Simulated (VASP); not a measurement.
# How long does r²SCAN take for ScAu2In?

The system is a crystal of composition ScAu2In. A run at the r²SCAN level (4 atoms, 9×9×9 k mesh) needed 2.8 min in VASP, with 1 MPI rank on an Intel Xeon Platinum 8488C (Sapphire Rapids). Every run below took under five minutes.

Cell: 4 atoms, space group Fm-3m, edges of 4.732 Å, angles of 60°, 18.73 Å³ per atom. Single point, run with VASP 6.6.1. Settings: plane waves to 500 eV with PAW (Au, In_d, Sc_sv); a 9×9×9 k mesh; no spin polarisation. PBE took 46 s with 1 MPI rank on an Intel Xeon Platinum 8488C (Sapphire Rapids). Result: no gap, pressure 5.5 GPa.

Another cell: 4 atoms, space group Fm-3m, edges of 4.701 Å, angles of 60°, 18.36 Å³ per atom. Single point, computed with VASP 6.6.1. Settings: plane waves to 550 eV with PAW (Au, In_d, Sc_sv); a 9×9×9 k mesh; no spin polarisation. r²SCAN took 2.8 min with 1 MPI rank on an Intel Xeon Platinum 8488C (Sapphire Rapids). Result: no gap, pressure 5.7 GPa.

The time of r²SCAN includes a first step with PBE, which took 40 s.

Each step of the r²SCAN run was launched with `mpirun -np 1 vasp_std > vasp.out`.

Each time is the wall time of a single run on a shared host, where other jobs can slow it. Results belong to these settings; their convergence is not shown here.
